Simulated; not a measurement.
# Timings for C6H19GeN3O: BLYP, CCSD(T) and more

C6H19GeN3O (SMILES C[N](C)[Ge]([OH])([N](C)C)[N](C)C) has 30 atoms, and is taken here as neutral and with spin multiplicity 1. A run at the CCSD(T)/def2-TZVPP level (624 basis functions) took 1.8 min, on one NVIDIA H100 GPU and 11 threads of an AMD EPYC 7R13 (Zen 3). Every run below took under five minutes.

Neighbour distances include: Ge–O 1.78 Å, Ge–N 1.82 to 1.83 Å, C–N 1.44 Å, O–H 0.96 Å. Single points, computed with an electronic-structure code. Each run used one NVIDIA H100 GPU and 11 threads of an AMD EPYC 7R13 (Zen 3).

| Method | Basis | Energy (hartree) | Correlation energy (hartree) | HOMO–LUMO gap (eV) | Dipole (D) | Wall time | Notes |
| --- | --- | --- | --- | --- | --- | --- | --- |
| BLYP-D4 | def2-TZVPP (624 functions) | −2556.67857 | – | 4.16 | – | 2.2 s |  |
| revPBE-D4 | def2-TZVPP (624 functions) | −2556.54522 | – | 4.32 | – | 2.3 s |  |
| B97M-V | def2-TZVPP (624 functions) | −2556.35359 | – | 4.76 | – | 3.2 s |  |
| r²SCAN-D4 | def2-TZVPP (624 functions) | −2556.50651 | – | 4.96 | 1.16 | 2.8 s | also forces |
| CAM-B3LYP-D4 | def2-TZVPP (624 functions) | −2556.69870 | – | 8.59 | – | 2.7 s |  |
| HSE06-D4 | def2-TZVPP (624 functions) | −2555.95470 | – | 5.65 | – | 2.9 s |  |
| PBE0-D4 | def2-TZVPP (624 functions) | −2555.98285 | – | 6.42 | – | 2.5 s |  |
| B2PLYP | def2-TZVPP (624 functions) | −2556.00966 | – | – | – | 3.8 s | 19 frozen orbitals |
| MP2 | def2-QZVPP (1229 functions) | −2554.71875 | −2.58832 | – | – | 9.5 s | 19 frozen orbitals |
| RPA@PBE | def2-TZVPP (624 functions) | −2555.47280 | −3.54323 | – | – | 4.3 s | 19 frozen orbitals |
| CCSD(T) | def2-TZVPP (624 functions) | −2554.43306 | −2.36712 | – | – | 1.8 min | 19 frozen orbitals |

No ratio to BLYP-D4/def2-TZVPP is drawn for the higher levels, because of different settings or a GPU on a shared host.

The CCSD(T)/def2-TZVPP run was launched with `dft run in.yaml --threads 11 --pin off --events-out ev --progress --plain --max-ram 166912MiB --backend cuda --devices 0, --max-vram 75GiB`.

Each time is the wall time of a single run on a host shared with other jobs, which makes it rough. The times of the program are those of a development build of December 2026. Unless noted, its times include a search for a lower state from other starts. The results hold for the settings shown, and need not be converged.
